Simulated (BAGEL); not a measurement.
# Timings for C2H4O2Si: HF, B3LYP and more

C2H4O2Si has 9 atoms, and is taken here as neutral and with spin multiplicity 1. A run at the B3LYP/6-31G* level (82 basis functions) finished in 7.5 s in BAGEL, on 1 thread of an Arm Neoverse V2.

Neighbour distances include: Si–O 1.61 to 1.71 Å, Si–C 1.89 to 2.23 Å, C–O 1.38 Å, C–C 1.33 Å. Single points, computed with BAGEL 1.2.2. Settings: 6-31G* (82 functions); density fitting with qzvpp-jkfit. Each one ran with 1 thread of an Arm Neoverse V2.

| Method | Energy (hartree) | HOMO–LUMO gap (eV) | Dipole (D) | Wall time |
| --- | --- | --- | --- | --- |
| HF | −516.72794 | 13.38 | 1.60 | 1.4 s |
| B3LYP | −518.56886 | 6.16 | 1.37 | 7.5 s |
| PBE0 | −518.17885 | 6.66 | 1.37 | 7.5 s |

No ratio to HF is drawn for B3LYP or PBE0, because of a very short run.

The B3LYP run was launched with `BAGEL_NUM_THREADS=1 BAGEL input.json > input.out`.

Each time is the wall time of a single run on a host shared with other jobs, which makes it rough. The results hold for the settings shown, and need not be converged.
